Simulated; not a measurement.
# How long does r²SCAN take for NaLaF4?

The system is a crystal of composition NaLaF4. A relaxation of cell and atoms at the r²SCAN+rVV10 level (6 atoms, 6×6×6 k mesh) needed 20 s, on 2 threads of an Arm Neoverse V2. Every run below took under five minutes.

Starting cell: 6 atoms, space group F-43m, edges of 4.678 Å, angles of 60°, 12.07 Å³ per atom. Relaxation of cell and atoms, run with an electronic-structure code. Further output: fields on a grid. Settings: plane waves to 500 eV with PAW; a 6×6×6 k mesh; no spin polarisation. r²SCAN+rVV10 took 20 s on 2 threads of an Arm Neoverse V2. Result: relaxed volume 12.03 Å³/atom, gap 2.19 eV.

Starting cell: 6 atoms, space group P1, edges of 4.688, 4.637 and 4.728 Å, angles of 59.1°, 58.8° and 58.5°, 11.78 Å³ per atom. Relaxation of cell and atoms, computed with an electronic-structure code. Settings: plane waves to 420 eV with PAW; a 4×4×4 k mesh; no spin polarisation. PBEsol took 2.3 min on 2 threads of an Arm Neoverse V2. Result: relaxed volume 14.53 Å³/atom, gap 5.89 eV.

The r²SCAN+rVV10 run was launched with `dft run input.yaml --threads 2 --pin off --max-ram 2211MiB --backend cpu --events-out ev --progress --plain --runs-dir out`.

Each time is the wall time of a single run on a shared host, where other jobs can slow it. The program was a development build of December 2026, and later builds may differ in speed. Gaps are read on the k mesh, which can miss the band edges. The results hold for the settings shown, and need not be converged.
